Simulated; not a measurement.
# Timings for GaAlSiH6O: LDA, CCSD(T) and more

GaAlSiH6O (SMILES [AlH2][O][GaH][SiH3]) has 10 atoms, and is taken here as neutral and with spin multiplicity 1. A run at the CCSD(T)/def2-TZVPP level (247 basis functions) took 69 s, on 4 threads of an Intel Xeon Platinum 8488C (Sapphire Rapids).

Neighbour distances include: Ga–Si 2.41 Å, Ga–O 1.77 Å, Al–O 1.68 Å, Ga–H 1.57 Å. Single points, computed with an electronic-structure code. Each one ran with 4 threads of an Intel Xeon Platinum 8488C (Sapphire Rapids).

| Method | Basis | Energy (hartree) | Correlation energy (hartree) | HOMO–LUMO gap (eV) | Dipole (D) | Wall time | Notes |
| --- | --- | --- | --- | --- | --- | --- | --- |
| LDA | def2-TZVPP (247 functions) | −2529.88226 | – | 3.89 | – | 1.0 s |  |
| BLYP-D4 | def2-TZVPP (247 functions) | −2535.78492 | – | 3.97 | – | 1.4 s |  |
| B97M-V | def2-TZVPP (247 functions) | −2535.20261 | – | 4.39 | – | 4.7 s |  |
| r²SCAN-D4 | def2-TZVPP (247 functions) | −2535.61544 | – | 4.47 | 0.94 | 3.0 s | also forces |
| BHLYP-D4 | def2-TZVPP (247 functions) | −2535.67037 | – | 7.72 | – | 2.4 s |  |
| HSE06-D4 | def2-TZVPP (247 functions) | −2535.12652 | – | 5.16 | – | 2.5 s |  |
| PBE0-D4 | def2-TZVPP (247 functions) | −2535.14430 | – | 5.92 | – | 2.2 s |  |
| PBE-QIDH | def2-TZVPP (247 functions) | −2534.62020 | – | – | – | 3.8 s | 20 frozen orbitals |
| MP2 | def2-QZVPP (466 functions) | −2533.59454 | −0.95482 | – | – | 15 s | 20 frozen orbitals |
| RPA@PBE | def2-TZVPP (247 functions) | −2533.65541 | −1.15451 | – | – | 3.2 s | 20 frozen orbitals |
| CCSD(T) | def2-TZVPP (247 functions) | −2533.31636 | −0.73737 | – | – | 69 s | 20 frozen orbitals |

On like hardware and at like settings, PBE-QIDH/def2-TZVPP took about 3.8 times as long as LDA/def2-TZVPP, RPA@PBE/def2-TZVPP about 3.2 times and CCSD(T)/def2-TZVPP about 69 times. No ratio to LDA/def2-TZVPP is drawn for r²SCAN-D4/def2-TZVPP or MP2/def2-QZVPP, since the runs differ in settings.

The CCSD(T)/def2-TZVPP run was launched with `dft run in.yaml --threads 4 --pin off --events-out ev --progress --plain --max-ram 10444MiB`.

Each time is the wall time of a single run on a host shared with other jobs, which makes it rough. The times of the program are those of a development build of December 2026. Unless noted, its times include a search for a lower state from other starts. Results belong to these settings; their convergence is not shown here.
